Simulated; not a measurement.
# The cost of calculations on BN2H6OF

BN2H6OF (SMILES NO[BH-]([NH3+])F) has 11 atoms, and is taken here as neutral and with spin multiplicity 1. A run at the CCSD(T)/def2-SVP level (100 basis functions) took 9.9 s, on 2 threads of an Arm Neoverse V2. Every run below took under a minute.

Neighbour distances include: N–O 1.41 Å, B–F 1.40 Å, B–O 1.44 Å, B–N 1.65 Å. Single points, computed with an electronic-structure code. Hardware for each run: 2 threads of an Arm Neoverse V2.

| Method | Basis | Energy (hartree) | Correlation energy (hartree) | Wall time | Notes |
| --- | --- | --- | --- | --- | --- |
| MP2 | def2-TZVPP (239 functions) | −312.61511 | −1.04801 | 4.8 s | 5 frozen orbitals |
| CCSD(T) | def2-SVP (100 functions) | −312.07067 | −0.88066 | 9.9 s | 5 frozen orbitals |

No ratio is drawn from the two times, since the runs differ in settings.

Another geometry was used too. Neighbour distances include: N–O 1.45 Å, B–F 1.39 Å, B–O 1.42 Å, B–N 1.71 Å. Single point, computed with an electronic-structure code. Settings: def2-SVP (100 functions); no search from other starts. r²SCAN-D4 took 1.6 s on 2 threads of an Arm Neoverse V2. Result: energy −312.69345 hartree.

The CCSD(T)/def2-SVP run was launched with `dft run input.yaml --threads 2 --pin off --max-ram 4350MiB --events-out events.jsonl --progress --plain --runs-dir runs`.

Each time is the wall time of a single run on a shared host, where other jobs can slow it. The program was a development build of December 2026, and later builds may differ in speed. Unless noted, its times include a search for a lower state from other starts. The results hold for the settings shown, and need not be converged.
